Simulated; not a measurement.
# C5H5BClN at 2 levels of theory: results, times and hardware

C5H5BClN (SMILES Bc1ccc(Cl)cn1) has 13 atoms, and is taken here as neutral and with spin multiplicity 1. A run at the r²SCAN-D4/def2-SVP level (141 basis functions) finished in 1.7 s, on 2 threads of an Intel Xeon 6975P-C (Granite Rapids). Every run below took under ten seconds.

Neighbour distances include: C–Cl 1.72 Å, C–N 1.31 to 1.34 Å, C–C 1.38 to 1.40 Å, B–C 1.56 Å. Single points, run with an electronic-structure code. Hardware for each run: 2 threads of an Intel Xeon 6975P-C (Granite Rapids).
- r²SCAN-D4 (def2-SVP, 141 functions; no search from other starts): 1.7 s; energy −732.77529 hartree, HOMO–LUMO gap 3.10 eV
- HF (STO-3G, 49 functions): 0.22 s; energy −722.58421 hartree

No ratio is drawn from the two times, since the runs differ in settings.

The r²SCAN-D4/def2-SVP run was launched with `dft run input.yaml --threads 2 --pin off --max-ram 5220MiB --events-out events.jsonl --progress --plain --runs-dir runs`.

Times are wall-clock times, each measured once on a host shared with other jobs, which makes it rough. The program was a development build of December 2026, and later builds may differ in speed. Unless noted, its times include a search for a lower state from other starts. The results hold for the settings shown, and need not be converged.
